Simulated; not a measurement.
# What PBE and CCSD(T) cost for CH5BNSi

CH5BNSi has 9 atoms, and is taken here with a charge of +1 and with spin multiplicity 1. A run at the CCSD(T)/def2-TZVPP level (205 basis functions) needed 52 s, on 2 threads of an Arm Neoverse V1. Every run below took under a minute.

Neighbour distances include: Si–N 1.81 Å, Si–C 1.83 Å, C–N 1.69 Å, B–N 1.46 Å. Single points, computed with an electronic-structure code. Settings: def2-TZVPP (205 functions). Each run used 2 threads of an Arm Neoverse V1.
- PBE-D4: 2.2 s; energy −409.64495 hartree
- r²SCAN-D4: 4.9 s; energy −409.85628 hartree
- B3LYP-D4: 3.0 s; energy −409.99015 hartree
- PBE0-D4: 3.1 s; energy −409.68781 hartree, HOMO–LUMO gap 8.16 eV
- ωB97M-V: 9.5 s; energy −409.88232 hartree
- CCSD(T) (8 frozen orbitals): 52 s; energy −409.24361 hartree, correlation energy −0.62010 hartree

At the same numerical settings on the same kind of machine, r²SCAN-D4 took about 2.2 times as long as PBE-D4, ωB97M-V about 4.3 times and CCSD(T) about 24 times.

The CCSD(T) run was launched with `dft run in.yaml --threads 2 --pin off --events-out ev --progress --plain --max-ram 4352MiB`.

Times are wall-clock times, each measured once on a host shared with other jobs, which makes it rough. The times of the program are those of a development build of December 2026. Unless noted, its times include a search for a lower state from other starts. The results hold for the settings shown, and need not be converged.
